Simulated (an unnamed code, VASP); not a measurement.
# How long does r²SCAN take for Sn2SeS?

The system is a crystal of composition Sn2SeS. A relaxation of cell and atoms at the r²SCAN+rVV10 level (4 atoms, 6×6×4 k mesh) finished in 71 min in VASP, with 1 MPI rank on an AMD EPYC (Zen 5).

Starting cell: 4 atoms, space group P3m1, edges of 4.933, 4.933 and 5.960 Å, angles of 90°, 90° and 120°, 31.40 Å³ per atom. Relaxation of cell and atoms, run with VASP 6.6.1. Settings: plane waves to 550 eV with PAW (S, Se, Sn_d); a 6×6×4 k mesh; no spin polarisation. r²SCAN+rVV10 took 71 min with 1 MPI rank on an AMD EPYC (Zen 5). Result: relaxed volume 32.15 Å³/atom, gap 0.77 eV.

The time of r²SCAN+rVV10 includes a first relaxation with PBE, which took 9.3 min.

Starting cell: 4 atoms, space group P3m1, edges of 4.240, 4.240 and 6.931 Å, angles of 90°, 90° and 120°, 26.98 Å³ per atom. Relaxation of cell and atoms, computed with the unnamed code. Settings: plane waves to 420 eV with PAW; a 6×6×4 k mesh; no spin polarisation; PBEsol. Result: relaxed volume 31.40 Å³/atom, gap 0.45 eV.

Each step of the r²SCAN+rVV10 run was launched with `mpirun -np 1 vasp_std > vasp.out`.

Each time is the wall time of a single run on a host shared with other jobs, which makes it rough. The unnamed code was a development build of December 2026. Gaps are read on the k mesh, which can miss the band edges. The results hold for the settings shown, and need not be converged.
